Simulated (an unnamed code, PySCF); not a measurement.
# C6H6F2 at 3 levels of theory: results, times and hardware

C6H6F2 (SMILES FC1C=CC=CC1F) has 14 atoms, and is taken here as neutral and with spin multiplicity 1. An NMR calculation at the ωB97X-D/pcSseg-1 level (166 basis functions) finished in PySCF, on 1 thread of an AMD EPYC.

Neighbour distances: C–F 1.39 Å, C–C 1.33 to 1.53 Å, C–H 1.08 to 1.10 Å. Single points, run with the unnamed code. Each run used 2 threads of an AMD EPYC (Zen 3).
- r²SCAN-D4 (def2-SVP, 142 functions; no search from other starts): 6.9 s; energy −431.33833 hartree, HOMO–LUMO gap 3.75 eV
- HF (STO-3G, 46 functions): 1.1 s; energy −423.93716 hartree

No ratio is drawn from the two times, since the runs differ in settings.

Another geometry was used too. Neighbour distances: C–F 1.37 to 1.38 Å, C–C 1.34 to 1.52 Å, C–H 1.09 to 1.11 Å. NMR calculation, run with PySCF 2.14.0 (with in-house routines). Settings: pcSseg-1 (166 functions); density fitting; continuum solvent, chloroform; ωB97X-D. Result: mean C shielding 64.4 ppm, mean H shielding 25.40 ppm, HOMO–LUMO gap 9.00 eV.

The r²SCAN-D4/def2-SVP run was launched with `dft run input.yaml --threads 2 --pin off --max-ram 5220MiB --events-out events.jsonl --progress --plain --runs-dir runs`.

Times are wall-clock times, each measured once on a host shared with other jobs, which makes it rough. The times of the unnamed code are those of a development build of December 2026. Unless noted, its times include a search for a lower state from other starts. The results hold for the settings shown, and need not be converged.
